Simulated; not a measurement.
# Timings for Rh2Al9: PBE and r²SCAN

The system is a periodic cell of composition Rh2Al9. A relaxation of cell and atoms at the r²SCAN level (22 atoms, 4×3×3 k mesh) took 2.1 min, on 6 threads of an Arm Neoverse N1. Every run below took under ten minutes.

Starting cell: 22 atoms, space group P2_1/c, edges of 6.350, 6.427 and 8.718 Å, angles of 90°, 94.8° and 90°, 16.11 Å³ per atom. Relaxation of cell and atoms, run with an electronic-structure code. Settings: plane waves to 500 eV with PAW (an earlier set); a 4×3×3 k mesh; no spin polarisation. r²SCAN took 2.1 min on 6 threads of an Arm Neoverse N1. Result: relaxed volume 15.94 Å³/atom, no gap.

Starting cell: 22 atoms, space group P2_1/c, edges of 6.322, 6.422 and 8.658 Å, angles of 90°, 95.2° and 90°, 15.91 Å³ per atom. Relaxation of cell and atoms, computed with an electronic-structure code. Settings: plane waves to 420 eV with PAW; a 6×6×6 k mesh; no spin polarisation. PBE took 6.1 min on 4 threads of an Intel Xeon Platinum 8259CL (Cascade Lake). Result: relaxed volume 16.28 Å³/atom, no gap.

The r²SCAN run was launched with `dft run input.yaml --threads 6 --pin off --max-ram 14336MiB --backend cpu --events-out ev --progress --plain --runs-dir out`.

Times are wall-clock times, each measured once on a shared host, where other jobs can slow it. The times of the program are those of a development build of December 2026. Results belong to these settings; their convergence is not shown here.
